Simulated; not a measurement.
Rb2Br: results and run times by method

Rb2Br has 3 atoms, and is taken here with a charge of −1 and with spin multiplicity 3, which need not be its ground state. A run at the PBE0-D4/def2-TZVPD level (123 basis functions) finished in 4.9 s, on 4 threads of an Arm Neoverse V2.

Neighbour distances: Rb–Rb 4.40 Å, Rb–Br 3.20 Å. Single points, computed with an electronic-structure code. Settings: def2-TZVPD (123 functions); unrestricted; no search from other starts; core potential. Each run used 4 threads of an Arm Neoverse V2.

Method     Energy (hartree)  Wall time  Notes
PBE-D4     −2622.07594       3.3 s      started from an earlier run
r²SCAN-D4  −2622.47907       8.0 s      started from an earlier run
PBE0-D4    −2622.16677       4.9 s

No ratio to PBE-D4 is drawn for r²SCAN-D4 or PBE0-D4, because of different settings or a start from an earlier run. The highest filled level lies above zero in at least one run, where the extra charge is then held only by the finite basis.

The PBE0-D4 run was launched with:
    dft run in.yaml --threads 4 --pin off --events-out ev --progress --plain --max-ram 3916MiB

Each time is the wall time of a single run on a host shared with other jobs, which makes it rough. The times of the program are those of a development build of December 2026. Results belong to these settings; their convergence is not shown here.
